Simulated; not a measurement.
# The cost of calculations on Li3PO4

The system is a crystal of composition Li3PO4. A run at the PBE0 level (16 atoms, 2×4×4 k mesh) finished in 57 s, on 6 threads of an Intel Xeon Platinum 8488C (Sapphire Rapids). Every run below took under a minute.

Starting cell: 16 atoms, space group Pmn2_1, edges of 6.057, 5.202 and 4.813 Å, angles of 90°, 9.48 Å³ per atom. Relaxations of cell and atoms, computed with an electronic-structure code. Settings: no spin polarisation.

| Method | Basis | k mesh | Relaxed volume (Å³/atom) | Gap (eV) | Wall time | Hardware |
| --- | --- | --- | --- | --- | --- | --- |
| PBE | PAW (an earlier set), 420 eV | 4×4×4 | 9.90 | 5.94 | 15 s | 8 threads, Arm Neoverse V2 |
| PBEsol | PAW (an earlier set), 420 eV | 4×6×6 | 9.64 | 5.96 | 55 s | 8 threads, Arm Neoverse V2 |
| r²SCAN | PAW (an earlier set), 500 eV | 4×6×6 | 9.57 | 6.84 | 31 s | 8 threads, Intel Xeon 6975P-C (Granite Rapids) |

No ratio to PBE is drawn for r²SCAN, since the runs differ in hardware and settings.

Another cell: 16 atoms, space group Pmn2_1, edges of 6.083, 5.211 and 4.829 Å, angles of 90°, 9.57 Å³ per atom. Single point with forces, stress, DOS, Bader charges, populations and fields on a grid, run with an electronic-structure code. Settings: plane waves to 420 eV with PAW (an earlier set); a 2×4×4 k mesh; no spin polarisation. PBE0 took 57 s on 6 threads of an Intel Xeon Platinum 8488C (Sapphire Rapids). Result: gap 8.77 eV, pressure −0.4 GPa, largest force 0.227 eV/Å.

The PBE0 run was launched with `dft run input.yaml --threads 6 --pin off --max-ram 14336MiB --backend cpu --events-out ev --progress --plain --runs-dir out`.

Each time is the wall time of a single run on a host shared with other jobs, which makes it rough. The program was a development build of December 2026, and later builds may differ in speed. Gaps are read on the k mesh, which can miss the band edges. Results belong to these settings; their convergence is not shown here.
